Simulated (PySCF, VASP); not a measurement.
# What G₀W₀@PBE0 cost for CuCl

The system is CuCl in a periodic box. A run at the G₀W₀@PBE0 level (2 atoms, 1×1×1 k mesh) finished in 19 s in PySCF, on 2 threads of an Arm Neoverse V2, building on an earlier run.

Cell: 2 atoms, edges of 11.000, 10.000 and 10.000 Å, angles of 90°. Single points, computed with PySCF 2.14.0. Settings: Gaussian basis pob-tzvp-rev2 (all-electron); a 1×1×1 k mesh; no spin polarisation; integrals read from an earlier run. Hardware for each run: 2 threads of an Arm Neoverse V2.

| Method | Gap (eV) | Correlation energy (eV/atom) | Wall time | Notes |
| --- | --- | --- | --- | --- |
| RPA@PBE | – | −12.904 | 13 s | 10 frozen bands; time includes a second solve with a finite-size correction |
| G₀W₀@PBE0 | 11.00 | – | 19 s | 10 frozen bands |

No ratio is drawn from the two times, because of a start from an earlier run. The 11.00 eV of G₀W₀@PBE0 is a quasiparticle gap; its starting point has 5.70 eV.

Cell: 2 atoms, edges of 11.000, 10.000 and 10.000 Å, angles of 90°. Its atoms' positions may differ from those above. Single point with forces, computed with VASP 6.6.1. Settings: plane waves to 380 eV with PAW (Cl, Cu); a 1×1×1 k mesh; no spin polarisation. RPBE result: gap 1.97 eV, largest force 0.011 eV/Å.

The G₀W₀@PBE0 run was launched with `OMP_NUM_THREADS=2 python -u run.py > log`.

Times are wall-clock times, each measured once on a host shared with other jobs, which makes it rough. Gaps lie between the cell's highest filled and lowest empty level on the k mesh. Results belong to these settings; their convergence is not shown here.
